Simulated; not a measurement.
# WB17N18 at 3 levels of theory: results, times and hardware

The system is a supercell of composition WB17N18. A run at the HSE06 level (36 atoms, 1×1×1 shifted k mesh) took 50 s, on 8 threads of an Arm Neoverse V1, building on an earlier run. Every run below took under a minute.

Cell: 36 atoms, edges of 7.465, 7.465 and 6.495 Å, angles of 90°, 90° and 120°, 8.71 Å³ per atom. Single points with forces, run with an electronic-structure code. Settings: a 1×1×1 shifted k mesh; spin-polarised; total moment held. Each one ran with 8 threads of an Arm Neoverse V1.
- PBE (plane waves to 550 eV with PAW (an earlier set)): 6.1 s; gap 0.67 eV, largest force 0.035 eV/Å, net moment 1.00 μB
- r²SCAN (plane waves to 500 eV with PAW (an earlier set)): 12 s; gap 1.03 eV, largest force 0.245 eV/Å, net moment 1.00 μB
- HSE06 (plane waves to 420 eV with PAW (an earlier set); started from an earlier run; also populations, field gradients and analysis of states): 50 s; gap 1.81 eV, largest force 0.444 eV/Å, net moment 1.00 μB

No ratio to PBE is drawn for r²SCAN or HSE06, since the runs differ in settings.

The HSE06 run was launched with `dft run input.yaml --threads 8 --pin off --max-ram 19783MiB --backend cpu --events-out ev --progress --plain --runs-dir out`.

Times are wall-clock times, each measured once on a shared host, where other jobs can slow it. The times of the program are those of a development build of December 2026. With spin, its times can include a search for a lower state. Gaps lie between the cell's highest filled and lowest empty level on the k mesh. The 1×1×1 mesh is coarse, and a denser one would cost more. The results hold for the settings shown, and need not be converged.
